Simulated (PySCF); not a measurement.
# CH10SSi3: results and run times by method

CH10SSi3 (SMILES [SiH3]C[SiH2]S[SiH3]) has 15 atoms, and is taken here as neutral and with spin multiplicity 1. An NMR calculation at the PBE0/pcSseg-1 level (163 basis functions) finished in 31 s in PySCF, on 1 thread of an Arm Neoverse N1. Every run below took under a minute.

Neighbour distances: Si–S 2.14 to 2.16 Å, Si–C 1.89 to 1.91 Å, Si–H 1.45 to 1.47 Å, C–H 1.09 Å. NMR calculations with field gradients, run with PySCF 2.14.0 (with in-house routines). Settings: density fitting.

| Method | Basis | Mean C shielding (ppm) | Mean H shielding (ppm) | HOMO–LUMO gap (eV) | Wall time | Hardware | Notes |
| --- | --- | --- | --- | --- | --- | --- | --- |
| HCTH407 | MINI (51 functions) | 231.8 | 28.84 | 5.28 | 7.7 s | 1 thread, Intel Xeon at 2.6 GHz |  |
| BHandHLYP | aug-cc-pVDZ (221 functions) | 205.7 | 28.42 | 8.54 | 51 s | 1 thread, Arm Neoverse N1 | continuum solvent, chloroform |
| PBE0 | pcSseg-1 (163 functions) | 196.5 | 28.09 | 7.22 | 31 s | 1 thread, Arm Neoverse N1 |  |

No ratio to HCTH407/MINI is drawn for BHandHLYP/aug-cc-pVDZ or PBE0/pcSseg-1, since the runs differ in hardware and settings.

Times are wall-clock times, each measured once on a shared host, where other jobs can slow it. Results belong to these settings; their convergence is not shown here.
